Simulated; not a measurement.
# How long does CCSD(T) take for CH5BCl2O?

CH5BCl2O has 10 atoms, and is taken here as neutral and with spin multiplicity 1. A run at the CCSD(T)/def2-TZVPP level (247 basis functions) took 1.7 min, on 4 threads of a virtual AMD Turin. Every run below took under five minutes.

Neighbour distances include: B–Cl 1.81 to 1.83 Å, C–O 1.45 Å, B–O 1.62 Å, O–H 0.97 Å. The geometry need not be a minimum. Single points, run with an electronic-structure code. Hardware for each run: 4 threads of a virtual AMD Turin.

| Method | Basis | Energy (hartree) | Correlation energy (hartree) | HOMO–LUMO gap (eV) | Wall time | Notes |
| --- | --- | --- | --- | --- | --- | --- |
| LDA | def2-TZVPP (247 functions) | −1057.56718 | – | – | 1.4 s |  |
| PBE-D4 | def2-TZVPP (247 functions) | −1061.19849 | – | – | 1.9 s |  |
| B97M-V | def2-TZVPP (247 functions) | −1061.49946 | – | – | 6.5 s |  |
| r²SCAN-D4 | def2-TZVPP (247 functions) | −1061.61158 | – | – | 3.4 s |  |
| HF | STO-3G (38 functions) | −1047.80160 | – | – | 0.20 s |  |
| B3LYP-D4 | def2-TZVPP (247 functions) | −1061.79962 | – | – | 2.9 s |  |
| PBE0-D4 | def2-TZVPP (247 functions) | −1061.28806 | – | 7.89 | 2.7 s |  |
| ωB97M-V | def2-TZVPP (247 functions) | −1061.64379 | – | – | 6.5 s |  |
| PBE-QIDH | def2-TZVPP (247 functions) | −1061.09998 | – | – | 4.6 s | 13 frozen orbitals |
| MP2 | def2-QZVPP (461 functions) | −1060.51018 | −0.99783 | – | 20 s | 13 frozen orbitals |
| RPA@PBE | def2-TZVPP (247 functions) | −1060.92780 | −1.50307 | – | 3.8 s | 13 frozen orbitals |
| CCSD(T) | def2-TZVPP (247 functions) | −1060.49190 | −1.01146 | – | 1.7 min | 13 frozen orbitals |

On like hardware and at like settings, PBE-QIDH/def2-TZVPP took about 2.4 times as long as PBE-D4/def2-TZVPP, RPA@PBE/def2-TZVPP about 2.0 times and CCSD(T)/def2-TZVPP about 53 times. No ratio to PBE-D4/def2-TZVPP is drawn for MP2/def2-QZVPP, since the runs differ in settings.

The CCSD(T)/def2-TZVPP run was launched with `dft run in.yaml --threads 4 --pin off --events-out ev --progress --plain --max-ram 9574MiB`.

Each time is the wall time of a single run on a host shared with other jobs, which makes it rough. The program was a development build of December 2026, and later builds may differ in speed. Unless noted, its times include a search for a lower state from other starts. The results hold for the settings shown, and need not be converged.
